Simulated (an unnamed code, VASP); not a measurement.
# Timings for SrCaTe2: PBE, HSE06 and more

The system is a crystal of composition SrCaTe2. A run at the HSE06 level (4 atoms, 4×4×4 k mesh) took 18 min in VASP, with 4 MPI ranks on an Intel Xeon Platinum 8375C (Ice Lake).

Cell: 4 atoms, space group Cmmm, edges of 4.634, 4.634 and 6.551 Å, angles of 90°, 90° and 89.3°, 35.16 Å³ per atom. Single points with forces and stress, computed with VASP 6.6.1. Settings: no spin polarisation.

| Method | Basis | k mesh | Gap (eV) | Pressure (GPa) | Wall time | Hardware |
| --- | --- | --- | --- | --- | --- | --- |
| PBE | PAW (Ca_sv, Sr_sv, Te), 520 eV | 6×6×4 | 1.63 | 0.4 | 7.5 min | 1 MPI rank, AMD EPYC 7R43 (Zen 3) |
| r²SCAN | PAW (Ca_sv, Sr_sv, Te), 520 eV | 6×6×4 | 2.04 | 0.2 | 3.7 min | 1 MPI rank, Intel Xeon Platinum 8488C (Sapphire Rapids) |
| HSE06 | PAW (Ca_sv, Sr_sv, Te), 400 eV | 4×4×4 | 2.42 | −0.1 | 18 min | 4 MPI ranks, Intel Xeon Platinum 8375C (Ice Lake) |

No ratio to PBE is drawn for r²SCAN or HSE06, since the runs differ in hardware and settings. The gap is 0.41 eV wider with r²SCAN than with PBE. The times of r²SCAN and HSE06 include a first step with PBE, which took 69 s and 11 s.

Another cell: 4 atoms, space group P4/mmm, edges of 4.634, 4.634 and 6.517 Å, angles of 90°, 34.98 Å³ per atom. Single points with forces, stress and bands on a path, computed with the unnamed code. Settings: no spin polarisation. Each one ran with 4 threads of an Arm Neoverse N1.

| Method | Basis | k mesh | Gap (eV) | Pressure (GPa) | Notes |
| --- | --- | --- | --- | --- | --- |
| PBE | PAW, 420 eV | 6×6×4 | 1.64 | 0.4 |  |
| r²SCAN | PAW, 500 eV | 6×6×4 | 2.05 | 0.2 |  |
| HSE06 | PAW, 420 eV | 4×4×4 | 2.40 | 0.1 | also fields on a grid |

No ratio to PBE is drawn for r²SCAN or HSE06, since the runs differ in settings.

Each step of the HSE06 (VASP) run was launched with `mpirun -np 4 vasp_std > vasp.out`.

Each time is the wall time of a single run on a shared host, where other jobs can slow it. Gaps are read on the k mesh, which can miss the band edges. The results hold for the settings shown, and need not be converged.
